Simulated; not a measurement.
# Timings for InSiH7O4: HF and r²SCAN

InSiH7O4 has 13 atoms, and is taken here as neutral and with spin multiplicity 1. A run at the r²SCAN-D4/def2-SVP level (135 basis functions) finished in 3.9 s, on 2 threads of an Arm Neoverse V2. Every run below took under ten seconds.

Neighbour distances include: In–Si 2.91 Å, In–O 1.93 to 2.38 Å, Si–O 1.59 to 1.71 Å, In–H 1.66 Å. No bond of normal length joins InSiH5O3 and H2O, which come within 2.08 Å. Single points, computed with an electronic-structure code. Each one ran with 2 threads of an Arm Neoverse V2.
- r²SCAN-D4 (def2-SVP, 135 functions; no search from other starts; core potential): 3.9 s; energy −784.40256 hartree, HOMO–LUMO gap 5.96 eV
- HF (STO-3G, 63 functions): 0.70 s; energy −6267.97314 hartree

No ratio is drawn from the two times, since the runs differ in settings.

The r²SCAN-D4/def2-SVP run was launched with `dft run input.yaml --threads 2 --pin off --max-ram 6090MiB --events-out events.jsonl --progress --plain --runs-dir runs`.

Times are wall-clock times, each measured once on a shared host, where other jobs can slow it. The program was a development build of December 2026, and later builds may differ in speed. Unless noted, its times include a search for a lower state from other starts. Results belong to these settings; their convergence is not shown here.
